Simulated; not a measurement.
# C5H7N: results and run times by method

C5H7N (SMILES C=CC#CCN) has 13 atoms, and is taken here as neutral and with spin multiplicity 1. A run at the CCSD(T)/def2-SVP level (119 basis functions) finished in 26 s, on 2 threads of an Intel Xeon at 2.7 GHz. Every run below took under a minute.

Neighbour distances: C–N 1.46 Å, C–C 1.22 to 1.47 Å, N–H 1.02 Å, C–H 1.09 to 1.10 Å. Single points, run with an electronic-structure code. Hardware for each run: 2 threads of an Intel Xeon at 2.7 GHz.
- MP2 (def2-TZVPP, 284 functions; 6 frozen orbitals): 16 s; energy −248.87458 hartree, correlation energy −1.00634 hartree
- CCSD(T) (def2-SVP, 119 functions; 6 frozen orbitals): 26 s; energy −248.49994 hartree, correlation energy −0.90979 hartree

No ratio is drawn from the two times, since the runs differ in settings.

Another geometry was used too. Neighbour distances: C–N 1.46 Å, C–C 1.20 to 1.45 Å, N–H 1.01 Å, C–H 1.08 to 1.11 Å. Single point, computed with an electronic-structure code. Settings: def2-SVP (119 functions); no search from other starts. r²SCAN-D4 took 2.1 s on 2 threads of an Intel Xeon at 2.7 GHz. Result: energy −249.05706 hartree, HOMO–LUMO gap 4.12 eV.

The CCSD(T)/def2-SVP run was launched with `dft run input.yaml --threads 2 --pin off --max-ram 5220MiB --events-out events.jsonl --progress --plain --runs-dir runs`.

Each time is the wall time of a single run on a shared host, where other jobs can slow it. The program was a development build of December 2026, and later builds may differ in speed. Unless noted, its times include a search for a lower state from other starts. The results hold for the settings shown, and need not be converged.
